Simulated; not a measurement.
# Ti6 at 5 levels of theory: results, times and hardware

Ti6 has 6 atoms, and is taken here with a charge of +1 and with spin multiplicity 2. A run at the MP2/def2-TZVP level (270 basis functions) finished in 3.8 min, on 4 threads of an Arm Neoverse V1, building on an earlier run. Every run below took under five minutes.

Neighbour distances: Ti–Ti 2.36 to 2.61 Å. Single points, computed with an electronic-structure code. Settings: def2-TZVP (270 functions); unrestricted; no search from other starts; started from an earlier run. Each one ran with 4 threads of an Arm Neoverse V1.
- PBE-D4 (also forces): 36 s; energy −5095.13730 hartree
- r²SCAN-D4: 3.6 min; energy −5096.18133 hartree
- LC-ωPBE: 3.6 min; energy −5095.03884 hartree
- PBE0-D4: 1.9 min; energy −5095.07200 hartree
- MP2 (30 frozen orbitals): 3.8 min; energy −5091.71654 hartree, correlation energy −1.79586 hartree

No ratio to PBE-D4 is drawn for the higher levels, since the runs differ in settings. ⟨S²⟩ of the unrestricted determinant reaches 9.09, against 0.75 for a pure spin state.

The MP2 run was launched with `dft run in.yaml --threads 4 --pin off --events-out ev --progress --plain --max-ram 4787MiB`.

Each time is the wall time of a single run on a shared host, where other jobs can slow it. The times of the program are those of a development build of December 2026. The results hold for the settings shown, and need not be converged.
